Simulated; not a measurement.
# How long does r²SCAN take for InSi2H2SF?

InSi2H2SF has 7 atoms, and is taken here as neutral and with spin multiplicity 1. A run at the r²SCAN-D4/def2-SVP level (104 basis functions) needed 1.1 s, on 2 threads of an Intel Xeon 6975P-C (Granite Rapids).

Neighbour distances include: In–S 2.65 Å, Si–S 2.11 Å, Si–Si 2.32 Å, Si–F 1.74 Å. Single points, computed with an electronic-structure code. Hardware for each run: 2 threads of an Intel Xeon 6975P-C (Granite Rapids).

| Method | Basis | Energy (hartree) | HOMO–LUMO gap (eV) | Wall time | Notes |
| --- | --- | --- | --- | --- | --- |
| r²SCAN-D4 | def2-SVP (104 functions) | −1267.98971 | 1.04 | 1.1 s | no search from other starts; core potential |
| HF | STO-3G (61 functions) | −6746.42587 | – | 0.72 s |  |

No ratio is drawn from the two times, since the runs differ in settings.

The r²SCAN-D4/def2-SVP run was launched with `dft run input.yaml --threads 2 --pin off --max-ram 4350MiB --events-out events.jsonl --progress --plain --runs-dir runs`.

Times are wall-clock times, each measured once on a host shared with other jobs, which makes it rough. The times of the program are those of a development build of December 2026. Unless noted, its times include a search for a lower state from other starts. The results hold for the settings shown, and need not be converged.
